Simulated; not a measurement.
LiB63P63 at 3 levels of theory: results, times and hardware

The system is a supercell of composition LiB63P63 with a charge of +1 per cell. A run at the HSE06 level (127 atoms, 1×1×1 shifted k mesh) took 75 s, on one NVIDIA H100 GPU and 4 threads of an AMD EPYC 7R13 (Zen 3), building on an earlier run. Every run below took under five minutes.

Cell: 127 atoms, edges of 12.864 Å, angles of 60°, 11.85 Å³ per atom. Single points with forces, computed with an electronic-structure code. Settings: spin-polarised; total moment held. Each one ran with one NVIDIA H100 GPU and 4 threads of an AMD EPYC 7R13 (Zen 3).

Method  Basis                         k mesh         Gap (eV)  Largest force (eV/Å)  Net moment (μB)  Wall time  Notes
PBE     PAW (an earlier set), 420 eV  2×2×2 shifted  none      0.159                 2.00             29 s       started from an earlier run; also populations, field gradients and analysis of states
r²SCAN  PAW (an earlier set), 500 eV  2×2×2 shifted  none      0.127                 2.00             11 s
HSE06   PAW (an earlier set), 420 eV  1×1×1 shifted  –         0.155                 –                75 s       started from an earlier run; also populations, field gradients and analysis of states

No ratio to PBE is drawn for r²SCAN or HSE06, since the runs differ in settings. At one k point in this cell, the results of HSE06 may be off.

Times are wall-clock times, each measured once on a host shared with other jobs, which makes it rough. Other jobs may have used the GPU too. The times of the program are those of a development build of December 2026. With spin, its times can include a search for a lower state. Results belong to these settings; their convergence is not shown here.
